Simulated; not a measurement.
Timings for C3H6OSi: PBEsol, B2GP-PLYP and more

C3H6OSi has 11 atoms, and is taken here with a charge of −1 and with spin multiplicity 2. A run at the B2GP-PLYP/def2-SVP level (104 basis functions) took 17 s, on 4 threads of an Intel Xeon Platinum 8259CL (Cascade Lake).

Neighbour distances include: Si–O 1.64 Å, Si–C 1.83 Å, C–O 1.41 Å, C–C 1.21 Å. Single points, run with an electronic-structure code. Each one ran with 4 threads of an Intel Xeon Platinum 8259CL (Cascade Lake).

Method     Basis                     Energy (hartree)  Wall time  Notes
PBEsol-D4  cc-pVTZ (238 functions)   −480.94938        5.5 s      unrestricted
B97M-V     STO-3G (35 functions)     −476.47426        14 s       restricted open-shell; no search from other starts; also forces
B2GP-PLYP  def2-SVP (104 functions)  −481.86845        17 s       9 frozen orbitals; unrestricted; also forces

No ratio to PBEsol-D4/cc-pVTZ is drawn for B97M-V/STO-3G or B2GP-PLYP/def2-SVP, since the runs differ in settings.

The B2GP-PLYP/def2-SVP run was launched with:
    dft run in.yaml --threads 4 --pin off --events-out ev --progress --plain --max-ram 10444MiB

Times are wall-clock times, each measured once on a host shared with other jobs, which makes it rough. The program was a development build of December 2026, and later builds may differ in speed. Unless noted, its times include a search for a lower state from other starts. The results hold for the settings shown, and need not be converged.
